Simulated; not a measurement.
What PBEsol and HSE06 cost for Be31AlSe32

The system is a supercell of composition Be31AlSe32 with a charge of −1 per cell. A run at the HSE06 level (64 atoms, 1×1×1 shifted k mesh) finished in 18 s, on one NVIDIA GB200 GPU and 8 threads of an Arm Neoverse V2. Every run below took under a minute.

Cell: 64 atoms, edges of 10.258 Å, angles of 90°, 16.86 Å³ per atom. Single point with forces, populations and analysis of states, run with an electronic-structure code. Settings: plane waves to 420 eV with PAW; a 1×1×1 shifted k mesh; no spin polarisation; symmetry off. HSE06 took 18 s on one NVIDIA GB200 GPU and 8 threads of an Arm Neoverse V2. Result: gap 1.72 eV, largest force 0.138 eV/Å.

Starting cell: 64 atoms, edges of 10.258 Å, angles of 90°, 16.86 Å³ per atom. Its atoms' positions may differ from those above. Relaxation of the atoms, run with an electronic-structure code. Further output: populations. Settings: plane waves to 420 eV with PAW; a 1×1×1 shifted k mesh; no spin polarisation; symmetry off. PBEsol took 11 s on one NVIDIA GB200 GPU and 8 threads of an Arm Neoverse V2. Result: gap 1.19 eV.

The HSE06 run was launched with:
    dft run in.yaml --threads 8 --pin off --max-ram 118750MiB --runs-dir r --events-out ev --progress --plain --backend cuda --devices 0, --max-vram 170GiB

Each time is the wall time of a single run on a shared host, where other jobs can slow it. Other jobs may have used the GPU too. The times of the program are those of a development build of December 2026. Gaps lie between the cell's highest filled and lowest empty level on the k mesh. The results hold for the settings shown, and need not be converged.
